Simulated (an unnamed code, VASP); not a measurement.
# What PBE and G₀W₀+BSE@PBE cost for PtS2

The system is a crystal of composition PtS2. A run at the G₀W₀+BSE@PBE level (3 atoms, 4×4×4 k mesh) finished in 2.7 min in VASP, with 4 MPI ranks on an Intel Xeon Platinum 8559C (Emerald Rapids).

Cell: 3 atoms, space group P-3m1, edges of 3.543, 3.543 and 5.039 Å, angles of 90°, 90° and 120°, 18.26 Å³ per atom. Single points, computed with VASP 6.6.1. Settings: no spin polarisation.

| Method | Basis | k mesh | Gap (eV) | Lowest direct exciton (eV) | Pressure (GPa) | Largest force (eV/Å) | Wall time | Hardware | Notes |
| --- | --- | --- | --- | --- | --- | --- | --- | --- | --- |
| PBE | PAW (Pt, S), 520 eV | 7×7×5 | 0.89 | – | 11.1 | 1.214 | 32 s | 1 MPI rank, Intel Xeon Platinum 8259CL (Cascade Lake) | also forces and stress |
| PBEsol | PAW (Pt, S), 520 eV | 7×7×5 | 0.82 | – | 6.1 | 0.932 | 39 s | 1 MPI rank, Intel Xeon Platinum 8259CL (Cascade Lake) | also forces and stress |
| r²SCAN | PAW (Pt, S), 520 eV | 7×7×5 | 1.05 | – | 9.2 | 1.211 | 1.7 min | 1 MPI rank, Intel Xeon Platinum 8259CL (Cascade Lake) | also forces and stress |
| HF | PAW (Pt, S), 520 eV | 5×5×3 | 7.36 | – | 10.7 | 1.089 | 36 min | 1 MPI rank, Intel Xeon Platinum 8488C (Sapphire Rapids) | PRECFOCK = Fast; also forces, stress and bands on a path |
| B3LYP | PAW (Pt, S), 520 eV | 5×5×3 | 2.38 | – | 14.2 | 1.477 | 15 min | 1 MPI rank, Intel Xeon Platinum 8259CL (Cascade Lake) | also forces and stress |
| HSE06 | PAW (Pt, S), 520 eV | 6×6×4 | 1.64 | – | 6.5 | 0.848 | 60 min | 1 MPI rank, Intel Xeon Platinum 8259CL (Cascade Lake) | also forces, stress and fields on a grid |
| PBE0 | PAW (Pt, S), 520 eV | 5×5×3 | 2.53 | – | 6.4 | 0.864 | 47 min | 1 MPI rank, AMD EPYC 7R13 (Zen 3) | PRECFOCK = Fast; also forces, stress and bands on a path |
| G₀W₀@PBE | PAW (Pt_GW, S_GW), 520 eV | 5×5×3 | 1.76 | – | – | – | 21 min | 1 MPI rank, Intel Xeon 6975P-C (Granite Rapids) | 339 bands; screening to 260 eV; PRECFOCK = Fast |
| QSGW₀@PBE | PAW (Pt_GW, S_GW), 300 eV | 3×3×2 | 1.80 | – | – | – | 2.3 min | 4 MPI ranks, AMD EPYC 9R45 (Zen 5) | 260 bands; screening to 160 eV; 4 iterations; PRECFOCK = Fast |
| evGW₀@LDA | PAW (Pt_GW, S_GW), 300 eV | 3×3×2 | 1.69 | – | – | – | 1.9 min | 4 MPI ranks, Intel Xeon Platinum 8175M (Skylake) | 260 bands; screening to 160 eV; 4 iterations; PRECFOCK = Fast |
| G₀W₀+BSE@PBE | PAW (Pt_GW, S_GW), 260 eV | 4×4×4 | 1.35 | 1.25 | – | – | 2.7 min | 4 MPI ranks, Intel Xeon Platinum 8559C (Emerald Rapids) | 161 bands; screening to 160 eV; BSE over 6 filled and 8 empty bands; PRECFOCK = Fast in GW |

On like hardware and at like settings, r²SCAN took about 3.1 times as long as PBE. No ratio to PBE is drawn for the other higher levels, since the runs differ in hardware or settings. From PBE to r²SCAN the gap goes from 0.89 to 1.05 eV. The 1.76 eV of G₀W₀@PBE is a quasiparticle gap; its starting point has 1.31 eV. The exciton of G₀W₀+BSE@PBE is to be compared with that run's direct quasiparticle gap of 1.40 eV. The forces show that the atoms are well away from equilibrium. The times of r²SCAN, HF, B3LYP, HSE06 and PBE0 include a first step with PBE, which took 26 s, 12 s, 10 s, 24 s and 8.8 s. Of the 2.7 min for G₀W₀+BSE@PBE, the GW step itself took 2.2 min and the BSE step took 20 s.

The starting cell is the same as above. Relaxations of cell and atoms, computed with the unnamed code. Settings: a 6×6×4 k mesh; no spin polarisation.

| Method | Basis | Relaxed volume (Å³/atom) | Gap (eV) |
| --- | --- | --- | --- |
| PBE | PAW, 420 eV | 21.23 | 1.40 |
| r²SCAN | PAW, 500 eV | 20.22 | 1.47 |
| PBE0 | PAW, 420 eV | 23.60 | 3.50 |

No ratio to PBE is drawn for r²SCAN or PBE0, since the runs differ in hardware and settings. The cell relaxes to 23.60 Å³ per atom with PBE0, against 21.23 with PBE.

Each step of the G₀W₀+BSE@PBE run was launched with `mpirun -np 4 vasp_std > vasp.out`.

Each time is the wall time of a single run on a host shared with other jobs, which makes it rough. Gaps are read on the k mesh, which can miss the band edges. Results belong to these settings; their convergence is not shown here.
